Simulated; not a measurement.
# C12H14Mn: results and run times by method

C12H14Mn has 27 atoms, and is taken here with a charge of +1 and with spin multiplicity 3, which need not be its ground state. A run at the RPA@PBE/def2-TZVP level (501 basis functions) needed 9.0 s, on one NVIDIA H100 GPU and 2 threads of an AMD EPYC 7R13 (Zen 3), building on an earlier run. Every run below took under a minute.

Neighbour distances: Mn–C 2.08 to 2.21 Å, C–C 1.44 to 1.49 Å, C–H 1.10 to 1.11 Å. Single points, run with an electronic-structure code. Settings: unrestricted; no search from other starts. Hardware for each run: one NVIDIA H100 GPU and 2 threads of an AMD EPYC 7R13 (Zen 3).

| Method | Basis | Energy (hartree) | Correlation energy (hartree) | Wall time | Notes |
| --- | --- | --- | --- | --- | --- |
| PBE-D4 | def2-TZVP (501 functions) | −1615.88664 | – | 8.5 s | density fitting; started from an earlier run |
| r²SCAN-D4 | def2-TZVP (501 functions) | −1616.41646 | – | 12 s | density fitting; started from an earlier run; also forces |
| HF | 6-31G (163 functions) | −1611.72305 | – | 9.0 s |  |
| B3LYP-D4 | 6-31G (163 functions) | −1616.32407 | – | 7.5 s |  |
| PBE0-D4 | def2-TZVP (501 functions) | −1615.92264 | – | 9.5 s | density fitting; started from an earlier run |
| ωB97M-V | def2-TZVP (501 functions) | −1616.39619 | – | 19 s | density fitting; started from an earlier run |
| MP2 | def2-TZVP (501 functions) | −1614.65067 | −2.44480 | 9.0 s | 17 frozen orbitals; started from an earlier run |
| RPA@PBE | def2-TZVP (501 functions) | −1615.85254 | −3.84816 | 9.0 s | 17 frozen orbitals; started from an earlier run |

No ratio to PBE-D4/def2-TZVP is drawn for the higher levels, because of different settings or a start from an earlier run. ⟨S²⟩ of the unrestricted determinant reaches 2.64, against 2.00 for a pure spin state.

The RPA@PBE/def2-TZVP run was launched with `dft run in.yaml --threads 2 --pin off --events-out ev --progress --plain --max-ram 32768MiB --backend cuda --devices 0, --max-vram 18GiB`.

Each time is the wall time of a single run on a shared host, where other jobs can slow it. Other jobs may have used the GPU too. The times of the program are those of a development build of December 2026. Results belong to these settings; their convergence is not shown here.
